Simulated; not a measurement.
How long does CCSD(T) take for C2H6KO?

C2H6KO has 10 atoms, and is taken here with a charge of +1 and with spin multiplicity 1. A run at the CCSD(T)/def2-TZVPPD level (252 basis functions) finished in 2.4 min, on 4 threads of an Arm Neoverse V1.

Neighbour distances include: K–O 2.59 Å, C–O 1.44 Å, C–C 1.51 Å, O–H 0.96 Å. Single points, computed with an electronic-structure code. Hardware for each run: 4 threads of an Arm Neoverse V1.

Method     Basis                        Energy (hartree)  Correlation energy (hartree)  Wall time  Notes
BLYP-D4    def2-TZVPPD (252 functions)  −754.83003        –                             3.0 s
PBE-D4     def2-TZVPPD (252 functions)  −754.47350        –                             2.6 s
B97M-V     def2-TZVPPD (252 functions)  −754.70984        –                             12 s
r²SCAN-D4  def2-TZVPPD (252 functions)  −754.76222        –                             5.5 s
HF         STO-3G (34 functions)        −745.19396        –                             0.15 s
B3LYP-D4   def2-TZVPPD (252 functions)  −754.91341        –                             3.5 s
HSE06-D4   def2-TZVPPD (252 functions)  −754.52165        –                             3.6 s
ωB97M-V    def2-TZVPPD (252 functions)  −754.78597        –                             11 s
B2PLYP     def2-TZVPPD (252 functions)  −754.61177        –                             7.5 s      8 frozen orbitals
MP2        def2-QZVPPD (460 functions)  −754.04845        −0.84494                      25 s       8 frozen orbitals
CCSD(T)    def2-TZVPPD (252 functions)  −754.00667        −0.82141                      2.4 min    8 frozen orbitals

On like hardware and at like settings, ωB97M-V/def2-TZVPPD took about 4.3 times as long as PBE-D4/def2-TZVPPD, B2PLYP/def2-TZVPPD about 2.9 times and CCSD(T)/def2-TZVPPD about 57 times. No ratio to PBE-D4/def2-TZVPPD is drawn for MP2/def2-QZVPPD, since the runs differ in settings.

The CCSD(T)/def2-TZVPPD run was launched with:
    dft run in.yaml --threads 4 --pin off --events-out ev --progress --plain --max-ram 9574MiB

Times are wall-clock times, each measured once on a shared host, where other jobs can slow it. The times of the program are those of a development build of December 2026. Unless noted, its times include a search for a lower state from other starts. Results belong to these settings; their convergence is not shown here.
